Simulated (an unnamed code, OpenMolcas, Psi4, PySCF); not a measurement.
Timings for C3HF3: PBE, CCSD(T) and more

C3HF3 (SMILES C#CC(F)(F)F) has 7 atoms, and is taken here as neutral and with spin multiplicity 1. A run at the CCSD(T)/cc-pVDZ level (89 basis functions) took 29 s in the unnamed code, on 1 thread of an Intel Xeon Platinum 8488C (Sapphire Rapids).

Neighbour distances: C–F 1.34 Å, C–C 1.20 to 1.46 Å, C–H 1.07 Å. Single points, run with the unnamed code. Settings: cc-pVDZ (89 functions). Each run used 1 thread of an Intel Xeon Platinum 8488C (Sapphire Rapids).

Method   Energy (hartree)  Correlation energy (hartree)  HOMO–LUMO gap (eV)  Wall time  Notes
PBE      −413.96660        –                             6.76                4.8 s
revPBE   −414.25910        –                             6.79                5.1 s
r²SCAN   −414.20419        –                             7.30                8.4 s
HF       −412.45420        –                             16.37               2.5 s
B3LYP    −414.38637        –                             8.68                5.7 s
PBE0     −413.97346        –                             9.19                5.7 s
ωB97M-V  −414.28711        –                             13.81               30 s
B2PLYP   −414.05983        –                             –                   7.2 s      6 frozen orbitals
MP2      −413.38440        −0.93020                      –                   3.9 s      6 frozen orbitals
RPA@PBE  −413.76842        −1.36875                      –                   6.6 s      6 frozen orbitals
CCSD(T)  −413.42923        −0.97503                      –                   29 s       6 frozen orbitals

With matching settings and hardware, ωB97M-V took about 6.3 times as long as PBE, B2PLYP about 1.5 times and RPA@PBE about 1.4 times. No ratio to PBE is drawn for some of the others, because of different settings or possibly different loads on the hosts. MP2 gives 95 % of the correlation energy of CCSD(T).

The geometry is the same as above. Single point, run with PySCF 2.14.0. Settings: 6-311++G** (139 functions); density fitting; G₀W₀@HCTH147 on 1 thread of an Intel Xeon at 2.5 GHz (Skylake/Cascade Lake). Result: HOMO–LUMO gap 12.42 eV.

The GW gap is that between quasiparticle levels.

The geometry is the same as above. Single points, computed with Psi4 1.11. Settings: cc-pVDZ (89 functions).

Method      Energy (hartree)  Correlation energy (hartree)  HOMO–LUMO gap (eV)  Dipole (D)  Hardware                                               Notes
PBE         −413.96660        –                             6.76                1.92        1 thread, Intel Xeon Platinum 8488C (Sapphire Rapids)
r²SCAN      −414.20419        –                             7.30                2.10        1 thread, Intel Xeon Platinum 8488C (Sapphire Rapids)  also forces
HF          −412.45420        –                             16.37               2.65        1 thread, AMD EPYC 9R45 (Zen 5)                        also forces
PBE0        −413.97346        –                             9.19                2.19        1 thread, Intel Xeon Platinum 8488C (Sapphire Rapids)  also forces
DSD-PBEP86  −413.67732        –                             –                   –           1 thread, AMD EPYC 7R32 (Zen 2)                        6 frozen orbitals; density fitting for correlation
MP2         −413.38440        −0.93020                      –                   –           1 thread, AMD EPYC 9R45 (Zen 5)                        6 frozen orbitals
MP3         −413.39030        −0.93610                      –                   –           1 thread, AMD EPYC 7R32 (Zen 2)                        6 frozen orbitals
CCSD(T)     −413.42923        −0.97503                      –                   –           1 thread, Intel Xeon Platinum 8488C (Sapphire Rapids)  6 frozen orbitals

MP2 gives 95 % of the correlation energy of CCSD(T).

The geometry is the same as above. Single points, run with OpenMolcas 26.06. Settings: cc-pVDZ (89 functions). Each run used 1 thread of an Intel Xeon 6975P-C (Granite Rapids).

Method  Energy (hartree)  Correlation energy (hartree)  HOMO–LUMO gap (eV)  Dipole (D)  Notes
PBE     −413.96660        –                             6.76                1.92        also forces
r²SCAN  −414.20418        –                             7.30                2.10        also forces
HF      −412.45420        –                             16.37               2.65        also forces
PBE0    −413.97346        –                             9.19                2.19        also forces
B2PLYP  −414.05983        –                             –                   –           6 frozen orbitals
MP2     −413.38440        −0.93020                      –                   –           6 frozen orbitals

The CCSD(T)/cc-pVDZ (unnamed code) run was launched with:
    dft run input.yaml --threads 1 --pin off --max-ram 3480MiB --events-out events.jsonl --progress --plain --runs-dir runs

Times are wall-clock times, each measured once on a shared host, where other jobs can slow it. The unnamed code was a development build of December 2026, and later builds may differ in speed. Unless noted, its times include a search for a lower state from other starts. Results belong to these settings; their convergence is not shown here.
